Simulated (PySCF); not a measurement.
# CH9B2N2P: results and run times by method

CH9B2N2P (SMILES CB(P)NBN) has 15 atoms, and is taken here as neutral and with spin multiplicity 1. A TDDFT calculation at the PBE0/def2-TZVP level (246 basis functions) took 42 s in PySCF, on 1 thread of an Intel Xeon Platinum 8259CL (Cascade Lake).

Neighbour distances include: B–P 1.93 Å, B–N 1.38 to 1.45 Å, B–C 1.59 Å, P–H 1.39 Å. TDDFT calculations with polarisability, computed with PySCF 2.14.0 (with in-house routines). Settings: density fitting. Hardware for each run: 1 thread of an Intel Xeon Platinum 8259CL (Cascade Lake).
- PBE0 (def2-TZVP, 246 functions; 6 singlets and 2 triplets): 42 s; lowest singlet excitation 5.43 eV, HOMO–LUMO gap 6.69 eV
- mPW1PW91 (def2-SVPD, 196 functions; 6 singlets; Tamm–Dancoff): 24 s; lowest singlet excitation 5.47 eV, HOMO–LUMO gap 6.67 eV

No cost ratio is given, since the runs differ in settings.

Each time is the wall time of a single run on a shared host, where other jobs can slow it. The results hold for the settings shown, and need not be converged.
